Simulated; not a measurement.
How long does MP2 take for C2H3BF2?

C2H3BF2 (SMILES FBC=CF) has 8 atoms, and is taken here as neutral and with spin multiplicity 1. A run at the MP2/def2-TZVPP level (197 basis functions) needed 6.0 s, on 1 thread of an Arm Neoverse V1.

Neighbour distances include: C–F 1.33 Å, B–F 1.34 Å, C–C 1.35 Å, B–C 1.54 Å. Single points, run with an electronic-structure code. Each run used 1 thread of an Arm Neoverse V1.

Method   Basis                       Energy (hartree)  Correlation energy (hartree)  HOMO–LUMO gap (eV)  Dipole (D)  Wall time  Notes
PBE0     def2-TZVPD (218 functions)  −302.38823        –                             6.74                1.19        9.6 s      also forces
MP2      def2-TZVPP (197 functions)  −302.11423        −0.90682                      –                   –           6.0 s      5 frozen orbitals
CCSD(T)  def2-SVP (85 functions)     −301.60001        −0.75887                      –                   –           8.7 s      5 frozen orbitals

No ratio to PBE0/def2-TZVPD is drawn for MP2/def2-TZVPP or CCSD(T)/def2-SVP, since the runs differ in settings.

Another geometry was used too. Neighbour distances include: C–F 1.34 Å, B–F 1.32 Å, C–C 1.33 Å, B–C 1.55 Å. Single point, run with an electronic-structure code. Settings: def2-SVP (85 functions); no search from other starts. r²SCAN-D4 took 1.9 s on 1 thread of an Arm Neoverse V1. Result: energy −302.19786 hartree.

The MP2/def2-TZVPP run was launched with:
    dft run input.yaml --threads 1 --pin off --max-ram 2610MiB --events-out events.jsonl --progress --plain --runs-dir runs

Each time is the wall time of a single run on a host shared with other jobs, which makes it rough. The program was a development build of December 2026, and later builds may differ in speed. Unless noted, its times include a search for a lower state from other starts. The results hold for the settings shown, and need not be converged.
